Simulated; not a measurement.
# The cost of calculations on AlSi2NH8O

AlSi2NH8O (SMILES [NH2][Al]([SiH3])[SiH2]O) has 13 atoms, and is taken here as neutral and with spin multiplicity 1. A run at the CCSD(T)/def2-TZVPP level (300 basis functions) needed 5.0 min, on 4 threads of an Arm Neoverse V2.

Neighbour distances include: Al–Si 2.46 to 2.47 Å, Si–O 1.67 Å, Al–N 1.77 Å, Si–H 1.49 to 1.50 Å. Single points, computed with an electronic-structure code. Hardware for each run: 4 threads of an Arm Neoverse V2.

| Method | Basis | Energy (hartree) | Correlation energy (hartree) | HOMO–LUMO gap (eV) | Dipole (D) | Wall time | Notes |
| --- | --- | --- | --- | --- | --- | --- | --- |
| BLYP-D4 | def2-TZVPP (300 functions) | −956.33804 | – | 3.55 | – | 3.0 s |  |
| revPBE-D4 | def2-TZVPP (300 functions) | −956.16790 | – | 3.56 | – | 3.0 s |  |
| B97M-V | def2-TZVPP (300 functions) | −956.12058 | – | 3.82 | – | 14 s |  |
| r²SCAN-D4 | def2-TZVPP (300 functions) | −956.21281 | – | 3.90 | 2.26 | 8.0 s | also forces |
| HSE06-D4 | def2-TZVPP (300 functions) | −955.83533 | – | 4.55 | – | 5.5 s |  |
| PBE0-D4 | def2-TZVPP (300 functions) | −955.86192 | – | 5.31 | – | 4.8 s |  |
| r²SCANh-D4 | def2-TZVPP (300 functions) | −956.20017 | – | 4.55 | – | 9.0 s |  |
| PBE-QIDH | def2-TZVPP (300 functions) | −955.57676 | – | – | – | 8.5 s | 17 frozen orbitals |
| MP2 | def2-QZVPP (564 functions) | −954.79385 | −0.84347 | – | – | 35 s | 17 frozen orbitals |
| RPA@PBE | def2-TZVPP (300 functions) | −955.21313 | −1.36585 | – | – | 11 s | 17 frozen orbitals |
| CCSD(T) | def2-TZVPP (300 functions) | −954.79338 | −0.87480 | – | – | 5.0 min | 17 frozen orbitals |

On like hardware and at like settings, PBE-QIDH/def2-TZVPP took about 2.8 times as long as BLYP-D4/def2-TZVPP, RPA@PBE/def2-TZVPP about 3.5 times and CCSD(T)/def2-TZVPP about 100 times. No ratio to BLYP-D4/def2-TZVPP is drawn for r²SCAN-D4/def2-TZVPP or MP2/def2-QZVPP, since the runs differ in settings.

The CCSD(T)/def2-TZVPP run was launched with `dft run in.yaml --threads 4 --pin off --events-out ev --progress --plain --max-ram 10444MiB`.

Times are wall-clock times, each measured once on a shared host, where other jobs can slow it. The times of the program are those of a development build of December 2026. Unless noted, its times include a search for a lower state from other starts. The results hold for the settings shown, and need not be converged.
